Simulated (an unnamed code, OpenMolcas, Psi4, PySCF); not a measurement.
# How long does full CI take for CaI?

CaI (SMILES [Ca][I]) has 2 atoms, and is taken here as neutral and with spin multiplicity 2. A run at the full CI/STO-3G level (40 basis functions) took 3.6 s in the unnamed code, on 1 thread of an Arm Neoverse V1.

Neighbour distances: Ca–I 2.82 Å. Single points, computed with the unnamed code. Settings: unrestricted. Each run used 1 thread of an Arm Neoverse V1.

| Method | Basis | Energy (hartree) | Correlation energy (hartree) | Wall time | Notes |
| --- | --- | --- | --- | --- | --- |
| PBE | def2-TZVPP (86 functions) | −975.11403 | – | 20 s | core potential |
| SVWN5 | def2-TZVPP (86 functions) | −973.10670 | – | 9.9 s | core potential |
| r²SCAN | def2-TZVPP (86 functions) | −975.43004 | – | 24 s | core potential |
| HF | def2-TZVPP (86 functions) | −973.50438 | – | 3.9 s | core potential |
| B3LYP | def2-TZVPP (86 functions) | −975.46566 | – | 13 s | core potential |
| PBE0 | def2-TZVPP (86 functions) | −975.18809 | – | 14 s | core potential |
| ωB97M-V | def2-TZVPP (86 functions) | −975.30121 | – | 1.9 min | core potential |
| B2PLYP | def2-TZVPP (86 functions) | −975.03548 | – | 13 s | 9 frozen orbitals; core potential |
| MP2 | def2-TZVPP (86 functions) | −974.18613 | −0.68175 | 3.9 s | 9 frozen orbitals; core potential |
| RPA@PBE | def2-TZVPP (86 functions) | −974.39762 | −0.91866 | 31 s | 9 frozen orbitals; core potential |
| CCSD(T) | def2-TZVPP (86 functions) | −974.18726 | −0.68288 | 30 s | 9 frozen orbitals; core potential |
| CCSDT | STO-3G (40 functions) | −7520.75194 | −0.01661 | 6.0 s | 23 frozen orbitals |
| CCSDT(Q) | STO-3G (40 functions) | −7520.75199 | −0.01666 | 11 s | 23 frozen orbitals |
| full CI | STO-3G (40 functions) | −7520.75195 | – | 3.6 s | 23 frozen orbitals |

No ratio to PBE/def2-TZVPP is drawn for the higher levels, because of different settings or searches for a lower state. MP2/def2-TZVPP gives 100 % of the correlation energy of CCSD(T)/def2-TZVPP.

The geometry is the same as above. Single points, computed with Psi4 1.11. Settings: def2-TZVPP (86 functions); unrestricted; core potential. Each one ran with 1 thread of an Intel Xeon at 2.5 GHz (Skylake/Cascade Lake).

| Method | Energy (hartree) | Correlation energy (hartree) | Dipole (D) | Notes |
| --- | --- | --- | --- | --- |
| BLYP | −975.30095 | – | 4.39 |  |
| TPSS | −975.25901 | – | 3.99 |  |
| HF | −973.50438 | – | 4.17 | also forces |
| ωB97M-V | −975.30118 | – | 4.73 |  |
| B2PLYP | −975.03550 | – | – | 9 frozen orbitals; density fitting for correlation |
| MP2 | −974.18613 | −0.68175 | – | 9 frozen orbitals |
| MP3 | −974.16546 | −0.66107 | – | 9 frozen orbitals |
| CCSD | −974.17399 | −0.66961 | – | 9 frozen orbitals |

No ratio to BLYP is drawn for the higher levels, because of different settings or possibly different loads on the hosts. MP2 gives 102 % of the correlation energy of CCSD. A busy host probably lengthened the run of CCSD.

The geometry is the same as above. Single points, computed with PySCF 2.14.0. Settings: STO-3G (40 functions); unrestricted.

| Method | Energy (hartree) | Correlation energy (hartree) | Dipole (D) | Notes |
| --- | --- | --- | --- | --- |
| PBE | −7522.72930 | – | 3.36 |  |
| r²SCAN | −7523.76855 | – | 3.83 |  |
| HF | −7520.73533 | – | 4.69 |  |
| B3LYP | −7523.60693 | – | 3.69 |  |
| B2PLYP | −7522.91847 | – | – | 23 frozen orbitals |
| MP2 | −7520.74708 | −0.01175 | – | 23 frozen orbitals |
| CISD | −7520.75086 | −0.01553 | – | 23 frozen orbitals |
| CCSD(T) | −7520.75175 | −0.01643 | – | 23 frozen orbitals |
| CCSDT | −7520.75194 | −0.01661 | – | 23 frozen orbitals |

CCSDT lies 0.19 millihartree below CCSD(T).

The geometry is the same as above. Single points, run with OpenMolcas 26.06. Settings: def2-TZVPP (86 functions); unrestricted; core potential. Each one ran with 1 thread of an Arm Neoverse V1.

| Method | Energy (hartree) | Dipole (D) | Notes |
| --- | --- | --- | --- |
| PBE | −975.11403 | 4.13 | also forces |
| r²SCAN | −975.42997 | 4.37 |  |
| HF | −973.50438 | 4.17 | also forces |
| PBE0 | −975.18809 | 4.27 | also forces |

No ratio to PBE is drawn for r²SCAN or PBE0, because of different settings or possibly different loads on the hosts.

The full CI/STO-3G run was launched with `dft run in.yaml --threads 1 --pin off --max-ram 3480MiB --events-out events.jsonl --progress --plain --runs-dir runs`.

Times are wall-clock times, each measured once on a host shared with other jobs, which makes it rough. The times of the unnamed code are those of a development build of December 2026. Unless noted, its times include a search for a lower state from other starts. The results hold for the settings shown, and need not be converged.
